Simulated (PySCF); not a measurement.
# C2H5Al: results and run times by method

C2H5Al (SMILES [CH2+][Al][CH3]) has 8 atoms, and is taken here with a charge of +1 and with spin multiplicity 2. A run at the PBE0-D3(BJ)/def2-SVP level (71 basis functions) took 1.7 s in PySCF, on 1 thread of an Arm Neoverse V2. Every run below took under ten seconds.

Neighbour distances: Al–C 1.88 to 1.91 Å, C–H 1.10 Å. Single points, run with PySCF 2.14.0 (with in-house routines). Settings: unrestricted; density fitting. Hardware for each run: 1 thread of an Arm Neoverse V2.
- BHandHLYP (def2-TZVP, 129 functions): 4.0 s; energy −321.31092 hartree
- PBE0-D3(BJ) (def2-SVP, 71 functions): 1.7 s; energy −320.97348 hartree

No ratio is drawn from the two times, since the runs differ in settings.

Each time is the wall time of a single run on a host shared with other jobs, which makes it rough. Results belong to these settings; their convergence is not shown here.
